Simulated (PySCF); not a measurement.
# Timings for C5H8O2: mPW1PW91 and PBE0

C5H8O2 (SMILES C=C1CCOCO1) has 15 atoms, and is taken here as neutral and with spin multiplicity 1. A run at the PBE0/def2-SVP level (138 basis functions) finished in 7.1 s in PySCF, on 1 thread of an Arm Neoverse V1. Every run below took under a minute.

Neighbour distances: C–O 1.37 to 1.42 Å, C–C 1.32 to 1.53 Å, C–H 1.07 to 1.11 Å. NMR calculation, computed with PySCF 2.14.0 (with in-house routines). Settings: pcSseg-1 (159 functions); density fitting; continuum solvent, chloroform. mPW1PW91 took 17 s on 1 thread of an Arm Neoverse V1. Result: mean C shielding 97.5 ppm, mean H shielding 27.53 ppm, HOMO–LUMO gap 7.31 eV.

The geometry is the same as above. Single point, run with PySCF 2.14.0 (with in-house routines). Settings: def2-SVP (138 functions); density fitting; continuum solvent, chloroform. PBE0 took 7.1 s on 1 thread of an Arm Neoverse V1. Result: energy −345.11041 hartree, HOMO–LUMO gap 7.38 eV, dipole 2.61 D.

Each time is the wall time of a single run on a shared host, where other jobs can slow it. The results hold for the settings shown, and need not be converged.
